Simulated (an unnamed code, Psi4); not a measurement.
# What r²SCAN and CCSD(T) cost for CH3ClSi

CH3ClSi (SMILES C[Si]Cl) has 6 atoms, and is taken here as neutral and with spin multiplicity 3, which need not be its ground state. A run at the CCSD(T)/def2-TZVPP level (157 basis functions) needed 3.3 min in the unnamed code, on 1 thread of an Arm Neoverse N1.

Neighbour distances: Si–Cl 2.07 Å, Si–C 1.92 Å, C–H 1.08 to 1.09 Å. Single points, computed with the unnamed code. Settings: unrestricted. Each one ran with 1 thread of an Arm Neoverse N1.

| Method | Basis | Energy (hartree) | Wall time | Notes |
| --- | --- | --- | --- | --- |
| r²SCAN-D4 | def2-SVP (65 functions) | −789.21428 | 4.8 s | no search from other starts |
| HF | STO-3G (26 functions) | −779.30552 | 0.26 s |  |

No ratio is drawn from the two times, since the runs differ in settings.

Another geometry was used too. Neighbour distances: Si–Cl 2.09 Å, Si–C 1.89 Å, C–H 1.09 to 1.10 Å. Single point with forces, run with Psi4 1.11. Settings: 6-311+G** (100 functions); unrestricted B3LYP. Result: energy −789.61335 hartree, dipole 2.24 D.

Another geometry was used too. Neighbour distances: Si–Cl 2.08 Å, Si–C 1.90 Å, C–H 1.10 Å. Single point, computed with the unnamed code. Settings: def2-TZVPP (157 functions); unrestricted. CCSD(T) (11 frozen orbitals) took 3.3 min on 1 thread of an Arm Neoverse N1. Result: energy −788.56661 hartree, correlation energy −0.50362 hartree.

The CCSD(T)/def2-TZVPP run was launched with `dft run input.yaml --threads 1 --pin off --max-ram 2610MiB --events-out events.jsonl --progress --plain --runs-dir runs`.

Times are wall-clock times, each measured once on a host shared with other jobs, which makes it rough. The times of the unnamed code are those of a development build of December 2026. Unless noted, its times include a search for a lower state from other starts. The results hold for the settings shown, and need not be converged.
